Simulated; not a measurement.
# The cost of calculations on C6H4FNO

C6H4FNO (SMILES O=Cc1ccc(F)nc1) has 13 atoms, and is taken here as neutral and with spin multiplicity 1. A run at the CCSD(T)/def2-SVP level (146 basis functions) took 2.2 min, on 2 threads of an Intel Xeon at 2.5 GHz (Skylake/Cascade Lake). Every run below took under five minutes.

Neighbour distances include: C–F 1.33 Å, C–O 1.21 Å, C–N 1.31 to 1.34 Å, C–C 1.39 to 1.48 Å. Single points, computed with an electronic-structure code. Each run used 2 threads of an Intel Xeon at 2.5 GHz (Skylake/Cascade Lake).
- MP2 (def2-TZVPP, 335 functions; 9 frozen orbitals): 45 s; energy −460.05058 hartree, correlation energy −1.59061 hartree
- CCSD(T) (def2-SVP, 146 functions; 9 frozen orbitals): 2.2 min; energy −459.29530 hartree, correlation energy −1.36760 hartree

No ratio is drawn from the two times, since the runs differ in settings.

Another geometry was used too. Neighbour distances include: C–F 1.33 Å, C–O 1.20 Å, C–N 1.31 to 1.32 Å, C–C 1.38 to 1.47 Å. Single point, run with an electronic-structure code. Settings: def2-SVP (146 functions); no search from other starts. r²SCAN-D4 took 5.7 s on 2 threads of an Intel Xeon at 2.5 GHz (Skylake/Cascade Lake). Result: energy −460.27142 hartree, HOMO–LUMO gap 3.46 eV.

The CCSD(T)/def2-SVP run was launched with `dft run input.yaml --threads 2 --pin off --max-ram 5220MiB --events-out events.jsonl --progress --plain --runs-dir runs`.

Each time is the wall time of a single run on a shared host, where other jobs can slow it. The times of the program are those of a development build of December 2026. Unless noted, its times include a search for a lower state from other starts. Results belong to these settings; their convergence is not shown here.
